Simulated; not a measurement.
# Li3Al: results and run times by method

Li3Al has 4 atoms, and is taken here as neutral and with spin multiplicity 3, which need not be its ground state. A run at the CCSD(T)/def2-TZVPP level (99 basis functions) finished in 7.0 s, on 4 threads of an Arm Neoverse N1, building on an earlier run.

Neighbour distances: Li–Al 2.52 to 2.61 Å, Li–Li 3.16 Å. Single points, computed with an electronic-structure code. Settings: unrestricted; no search from other starts. Hardware for each run: 4 threads of an Arm Neoverse N1.

| Method | Basis | Energy (hartree) | Correlation energy (hartree) | Wall time | Notes |
| --- | --- | --- | --- | --- | --- |
| PBE-D4 | def2-TZVP (79 functions) | −264.73888 | – | 1.2 s | started from an earlier run |
| revPBE-D4 | def2-TZVP (79 functions) | −264.89320 | – | 1.2 s | started from an earlier run |
| r²SCAN-D4 | def2-TZVP (79 functions) | −264.89659 | – | 3.3 s | started from an earlier run |
| HF | STO-3G (24 functions) | −261.03068 | – | 0.15 s |  |
| BHLYP-D4 | def2-TZVP (79 functions) | −264.92494 | – | 3.2 s | started from an earlier run |
| HSE06-D4 | def2-TZVP (79 functions) | −264.76223 | – | 1.5 s | started from an earlier run |
| ωB97X-V | def2-TZVP (79 functions) | −264.86125 | – | 7.0 s | started from an earlier run |
| MP2 | def2-TZVP (79 functions) | −264.39184 | −0.16977 | 0.60 s | 5 frozen orbitals; started from an earlier run |
| RPA@PBE | def2-TZVP (79 functions) | −264.59651 | −0.39602 | 1.6 s | 5 frozen orbitals; started from an earlier run |
| CCSD(T) | def2-TZVPP (99 functions) | −264.44579 | −0.22213 | 7.0 s | 5 frozen orbitals; started from an earlier run |

No ratio to PBE-D4/def2-TZVP is drawn for the higher levels, because of different settings or a start from an earlier run. ⟨S²⟩ of the unrestricted determinant reaches 2.35, against 2.00 for a pure spin state. The T1 diagnostic reaches 0.065, so coupled cluster is less dependable here than usual.

The CCSD(T)/def2-TZVPP run was launched with `dft run in.yaml --threads 4 --pin off --events-out ev --progress --plain --max-ram 3916MiB`.

Times are wall-clock times, each measured once on a host shared with other jobs, which makes it rough. The times of the program are those of a development build of December 2026. Results belong to these settings; their convergence is not shown here.
